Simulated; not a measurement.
# How long does r²SCAN take for MoSi4?

The system is a crystal of composition MoSi4. A run at the r²SCAN level (5 atoms, 14×14×14 k mesh) needed 39 s, on 1 thread of an Intel Xeon at 2.7 GHz. Every run below took under five minutes.

Cell: 5 atoms, space group I4/mmm, edges of 6.751 Å, angles of 151.4°, 151.4° and 40.8°, 14.04 Å³ per atom. Single points with forces and stress, computed with an electronic-structure code. Settings: a 14×14×14 k mesh; no spin polarisation. Each run used 1 thread of an Intel Xeon at 2.7 GHz.
- PBE (plane waves to 420 eV with PAW; also bands on a path, DOS, Bader charges, populations and fields on a grid): 96 s; no gap, pressure 0.0 GPa, largest force 0.004 eV/Å
- r²SCAN (plane waves to 500 eV with PAW): 39 s; no gap, pressure −3.3 GPa, largest force 0.157 eV/Å

No ratio is drawn from the two times, since the runs differ in settings.

The r²SCAN run was launched with `dft run input.yaml --threads 1 --pin off --max-ram 2560MiB --backend cpu --events-out ev --progress --plain --runs-dir out`.

Times are wall-clock times, each measured once on a host shared with other jobs, which makes it rough. The times of the program are those of a development build of December 2026. Results belong to these settings; their convergence is not shown here.
